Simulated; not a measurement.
Timings for CH4SeSn: r²SCAN, CCSD(T) and more

CH4SeSn (SMILES C[Se]#[SnH]) has 7 atoms, and is taken here as neutral and with spin multiplicity 1. A run at the CCSD(T)/def2-TZVP level (153 basis functions) took 47 s, on 2 threads of an Arm Neoverse V2.

Neighbour distances: Sn–Se 2.53 Å, C–Se 1.96 Å, Sn–H 1.78 Å, C–H 1.10 Å. Single points, run with an electronic-structure code. Settings: core potential. Hardware for each run: 2 threads of an Arm Neoverse V2.

Method   Basis                       Energy (hartree)  Correlation energy (hartree)  HOMO–LUMO gap (eV)  Dipole (D)  Wall time  Notes
PBE0     def2-TZVPD (186 functions)  −2656.07506       –                             4.08                1.84        5.4 s      also forces
CCSD(T)  def2-TZVP (153 functions)   −2654.22137       −0.79521                      –                   –           47 s       14 frozen orbitals

No cost ratio is given, since the runs differ in settings.

Another geometry was used too. Neighbour distances: Sn–Se 2.51 Å, C–Se 1.99 Å, Sn–H 1.79 Å, C–H 1.09 Å. Single point, computed with an electronic-structure code. Settings: def2-SVP (92 functions); no search from other starts; core potential. r²SCAN-D4 took 1.4 s on 2 threads of an Arm Neoverse V2. Result: energy −2656.10594 hartree.

The CCSD(T)/def2-TZVP run was launched with:
    dft run input.yaml --threads 2 --pin off --max-ram 4350MiB --events-out events.jsonl --progress --plain --runs-dir runs

Each time is the wall time of a single run on a shared host, where other jobs can slow it. The times of the program are those of a development build of December 2026. Unless noted, its times include a search for a lower state from other starts. Results belong to these settings; their convergence is not shown here.
